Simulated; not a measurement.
# How long does CCSD(T) take for CH6BNSi?

CH6BNSi (SMILES [SiH3]B1CN1) has 10 atoms, and is taken here as neutral and with spin multiplicity 1. A run at the CCSD(T)/def2-TZVPP level (219 basis functions) needed 88 s, on 2 threads of an Arm Neoverse V1. Every run below took under five minutes.

Neighbour distances include: B–Si 1.99 Å, C–N 1.46 Å, B–N 1.34 Å, B–C 1.58 Å. Single points, computed with an electronic-structure code. Each one ran with 2 threads of an Arm Neoverse V1.

| Method | Basis | Energy (hartree) | Correlation energy (hartree) | HOMO–LUMO gap (eV) | Dipole (D) | Wall time | Notes |
| --- | --- | --- | --- | --- | --- | --- | --- |
| BLYP-D4 | def2-TZVPP (219 functions) | −410.78342 | – | 5.03 | – | 2.7 s |  |
| revPBE-D4 | def2-TZVPP (219 functions) | −410.75363 | – | 5.02 | – | 2.8 s |  |
| B97M-V | def2-TZVPP (219 functions) | −410.75745 | – | 5.48 | – | 12 s |  |
| r²SCAN-D4 | def2-TZVPP (219 functions) | −410.72694 | – | 5.45 | 1.58 | 6.0 s | also forces |
| HSE06-D4 | def2-TZVPP (219 functions) | −410.54658 | – | 6.35 | – | 4.1 s |  |
| PBE0-D4 | def2-TZVPP (219 functions) | −410.56103 | – | 7.13 | – | 3.3 s |  |
| r²SCANh-D4 | def2-TZVPP (219 functions) | −410.72044 | – | 6.23 | – | 5.5 s |  |
| PBE-QIDH | def2-TZVPP (219 functions) | −410.44875 | – | – | – | 6.5 s | 8 frozen orbitals |
| MP2 | def2-QZVPP (421 functions) | −410.09720 | −0.63849 | – | – | 25 s | 8 frozen orbitals |
| RPA@PBE | def2-TZVPP (219 functions) | −410.43418 | −1.03452 | – | – | 5.5 s | 8 frozen orbitals |
| CCSD(T) | def2-TZVPP (219 functions) | −410.11196 | −0.66778 | – | – | 88 s | 8 frozen orbitals |

At the same numerical settings on the same kind of machine, PBE-QIDH/def2-TZVPP took about 2.4 times as long as BLYP-D4/def2-TZVPP, RPA@PBE/def2-TZVPP about 2.0 times and CCSD(T)/def2-TZVPP about 32 times. No ratio to BLYP-D4/def2-TZVPP is drawn for r²SCAN-D4/def2-TZVPP or MP2/def2-QZVPP, since the runs differ in settings.

The CCSD(T)/def2-TZVPP run was launched with `dft run in.yaml --threads 2 --pin off --events-out ev --progress --plain --max-ram 4352MiB`.

Each time is the wall time of a single run on a host shared with other jobs, which makes it rough. The program was a development build of December 2026, and later builds may differ in speed. Unless noted, its times include a search for a lower state from other starts. The results hold for the settings shown, and need not be converged.
